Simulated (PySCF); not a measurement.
# How long does ωB97X take for C2H3Cl4NSi?

C2H3Cl4NSi (SMILES CC#N.Cl[Si](Cl)(Cl)Cl) has 11 atoms, and is taken here as neutral and with spin multiplicity 1. A run at the ωB97X-D3(BJ)/ma-def2-TZVP level (328 basis functions) needed 21 s in PySCF, on 1 thread of an Intel Xeon 6975P-C (Granite Rapids).

Neighbour distances: Si–Cl 2.04 to 2.05 Å, C–N 1.16 Å, C–C 1.45 Å, C–H 1.10 Å. No bond of normal length joins SiCl4 and C2H3N, which come within 3.35 Å. Single points, run with PySCF 2.14.0 (with in-house routines). Settings: density fitting. Hardware for each run: 1 thread of an Intel Xeon 6975P-C (Granite Rapids).

| Method | Basis | Energy (hartree) | HOMO–LUMO gap (eV) | Dipole (D) | Wall time | Notes |
| --- | --- | --- | --- | --- | --- | --- |
| BLYP-D3(BJ) | def2-SVP (147 functions) | −2262.42795 | 6.31 | 4.56 | 8.9 s |  |
| ωB97X-D3(BJ) | ma-def2-TZVP (328 functions) | −2263.49030 | 12.64 | 5.85 | 21 s | continuum solvent, dichloromethane |

No ratio is drawn from the two times, since the runs differ in settings.

Times are wall-clock times, each measured once on a host shared with other jobs, which makes it rough. The results hold for the settings shown, and need not be converged.
